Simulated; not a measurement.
# What PBE and PBE0 cost for C40H42S6Si2

C40H42S6Si2 has 90 atoms, and is taken here with a charge of −1 and with spin multiplicity 2. A run at the PBE0-D4/def2-SVP level (914 basis functions) finished in 30 s, on one NVIDIA H100 GPU and 5 threads of an AMD EPYC 7R13 (Zen 3). Every run below took under a minute.

Neighbour distances: C–S 1.75 to 1.76 Å, Si–C 1.85 to 1.89 Å, C–C 1.24 to 1.50 Å, C–H 1.10 to 1.11 Å. Single points, run with an electronic-structure code. Settings: def2-SVP (914 functions); unrestricted; no search from other starts; density fitting. Each one ran with one NVIDIA H100 GPU and 5 threads of an AMD EPYC 7R13 (Zen 3).

| Method | Energy (hartree) | Wall time | Notes |
| --- | --- | --- | --- |
| PBE-D4 | −4512.53789 | 15 s | started from an earlier run |
| PBE0-D4 | −4512.93140 | 30 s |  |

No cost ratio is given, since the runs differ in settings.

The PBE0-D4 run was launched with `dft run in.yaml --threads 5 --pin off --events-out ev --progress --plain --max-ram 66560MiB --backend cuda --devices 0, --max-vram 37GiB`.

Times are wall-clock times, each measured once on a shared host, where other jobs can slow it. Other jobs may have used the GPU too. The program was a development build of December 2026, and later builds may differ in speed. Results belong to these settings; their convergence is not shown here.
